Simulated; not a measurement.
# CaCN2 at 7 levels of theory: results, times and hardware

The system is a crystal of composition CaCN2. A run at the G₀W₀@PBE level (4 atoms, 4×4×4 k mesh) finished in 4.2 min, on 2 threads of an Arm Neoverse V1. Every run below took under five minutes.

Cell: 4 atoms, space group R-3m, edges of 5.365 Å, angles of 39.9°, 14.30 Å³ per atom. Single points, run with an electronic-structure code. Settings: no spin polarisation. Each one ran with 2 threads of an Arm Neoverse V1.

| Method | Basis | k mesh | Gap (eV) | Pressure (GPa) | Largest force (eV/Å) | Wall time | Notes |
| --- | --- | --- | --- | --- | --- | --- | --- |
| PBE | PAW, 420 eV | 8×8×8 | 3.69 | 3.4 | 0.492 | 3.2 s | also forces, stress and bands on a path |
| r²SCAN | PAW, 500 eV | 8×8×8 | 4.03 | 0.7 | 0.082 | 5.8 s | also forces, stress and bands on a path |
| HSE06 | PAW, 420 eV | 6×6×6 | 4.86 | 0.3 | 0.517 | 1.9 min | also forces, stress and bands on a path |
| PBE0 | PAW, 420 eV | 6×6×6 | 5.59 | 0.2 | 0.532 | 2.0 min | also forces, stress, bands on a path and fields on a grid |
| G₀W₀@PBE | PAW, 420 eV | 4×4×4 | 5.54 | – | – | 4.2 min | 423 empty bands; screening to 220 eV; contour deformation |

No ratio to PBE is drawn for the higher levels, since the runs differ in settings. The 5.54 eV of G₀W₀@PBE is a quasiparticle gap; its starting point has 3.69 eV.

Starting cell: 4 atoms, space group R-3m, edges of 5.418 Å, angles of 39.7°, 14.64 Å³ per atom. Relaxations of cell and atoms, run with an electronic-structure code. Settings: an 8×8×8 k mesh; no spin polarisation. Each one ran with 2 threads of an Arm Neoverse V1.

| Method | Basis | Relaxed volume (Å³/atom) | Gap (eV) | Wall time | Notes |
| --- | --- | --- | --- | --- | --- |
| PBE-D4 | PAW, 420 eV | 14.43 | 3.66 | 13 s |  |
| r²SCAN+rVV10 | PAW, 500 eV | 14.30 | 3.92 | 36 s | also fields on a grid |

No cost ratio is given, since the runs differ in settings.

The G₀W₀@PBE run was launched with `dft run input.yaml --threads 2 --pin off --max-ram 2211MiB --backend cpu --events-out ev --progress --plain --runs-dir out`.

Times are wall-clock times, each measured once on a host shared with other jobs, which makes it rough. The program was a development build of December 2026, and later builds may differ in speed. Gaps are read on the k mesh, which can miss the band edges. Results belong to these settings; their convergence is not shown here.
